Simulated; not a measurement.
# What HF and r²SCAN cost for C2H7InO2

C2H7InO2 has 12 atoms, and is taken here as neutral and with spin multiplicity 1. A run at the r²SCAN-D4/def2-SVP level (117 basis functions) took 2.3 s, on 2 threads of an Arm Neoverse V1.

Neighbour distances include: In–O 2.09 to 2.51 Å, In–C 2.22 to 2.67 Å, C–O 1.35 to 1.44 Å, In–H 1.73 Å. Single points, run with an electronic-structure code. Hardware for each run: 2 threads of an Arm Neoverse V1.

| Method | Basis | Energy (hartree) | HOMO–LUMO gap (eV) | Wall time | Notes |
| --- | --- | --- | --- | --- | --- |
| r²SCAN-D4 | def2-SVP (117 functions) | −420.76220 | 4.37 | 2.3 s | no search from other starts; core potential |
| HF | STO-3G (54 functions) | −5909.47030 | – | 0.52 s |  |

No cost ratio is given, since the runs differ in settings.

The r²SCAN-D4/def2-SVP run was launched with `dft run input.yaml --threads 2 --pin off --max-ram 5220MiB --events-out events.jsonl --progress --plain --runs-dir runs`.

Each time is the wall time of a single run on a shared host, where other jobs can slow it. The program was a development build of December 2026, and later builds may differ in speed. Unless noted, its times include a search for a lower state from other starts. Results belong to these settings; their convergence is not shown here.
